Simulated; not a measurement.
# CAlBCl2 at 2 levels of theory: results, times and hardware

CAlBCl2 (SMILES ClB=[C-][Al+][Cl]) has 5 atoms, and is taken here as neutral and with spin multiplicity 1. A run at the r²SCAN-D4/def2-SVP level (82 basis functions) took 5.6 s, on 1 thread of an Intel Xeon at 2.5 GHz (Skylake/Cascade Lake). Every run below took under ten seconds.

Neighbour distances: Al–Cl 2.02 Å, B–Cl 1.67 Å, Al–C 1.83 Å, B–C 1.37 Å. Single points, run with an electronic-structure code. Each run used 1 thread of an Intel Xeon at 2.5 GHz (Skylake/Cascade Lake).

| Method | Basis | Energy (hartree) | Wall time | Notes |
| --- | --- | --- | --- | --- |
| r²SCAN-D4 | def2-SVP (82 functions) | −1225.26194 | 5.6 s | no search from other starts |
| HF | STO-3G (37 functions) | −1209.90747 | 1.2 s |  |

No cost ratio is given, since the runs differ in settings. A busy host probably lengthened the run of r²SCAN-D4/def2-SVP.

The r²SCAN-D4/def2-SVP run was launched with `dft run input.yaml --threads 1 --pin off --max-ram 2610MiB --events-out events.jsonl --progress --plain --runs-dir runs`.

Each time is the wall time of a single run on a shared host, where other jobs can slow it. The program was a development build of December 2026, and later builds may differ in speed. Unless noted, its times include a search for a lower state from other starts. Results belong to these settings; their convergence is not shown here.
